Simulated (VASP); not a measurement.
# CaSnAs2 at 2 levels of theory: results, times and hardware

The system is a crystal of composition CaSnAs2. A run at the HSE06 level (4 atoms, 4×4×2 k mesh) needed 21 min in VASP, with 1 MPI rank on an Intel Xeon Platinum 8488C (Sapphire Rapids).

Cell: 4 atoms, space group P-4m2, edges of 4.302, 4.302 and 6.867 Å, angles of 90°, 31.77 Å³ per atom. Single point with forces, stress and fields on a grid, computed with VASP 6.6.1. Settings: plane waves to 400 eV with PAW (As, Ca_sv, Sn_d); a 4×4×2 k mesh; no spin polarisation. HSE06 took 21 min with 1 MPI rank on an Intel Xeon Platinum 8488C (Sapphire Rapids). Result: gap 0.41 eV, pressure −0.1 GPa, largest force 0.012 eV/Å.

The time of HSE06 includes a first step with PBE, which took 17 s.

Starting cell: 4 atoms, space group P-4m2, edges of 4.337, 4.337 and 6.923 Å, angles of 90°, 32.55 Å³ per atom. Relaxation of cell and atoms, computed with VASP 6.6.1. Settings: plane waves to 500 eV with PAW (As, Ca_sv, Sn_d); a 6×6×4 k mesh; no spin polarisation. LDA took 2.9 min with 1 MPI rank on an Intel Xeon Platinum 8488C (Sapphire Rapids). Result: relaxed volume 30.29 Å³/atom, no gap.

Each step of the HSE06 run was launched with `mpirun -np 1 vasp_std > vasp.out`.

Times are wall-clock times, each measured once on a shared host, where other jobs can slow it. Gaps are read on the k mesh, which can miss the band edges. The results hold for the settings shown, and need not be converged.
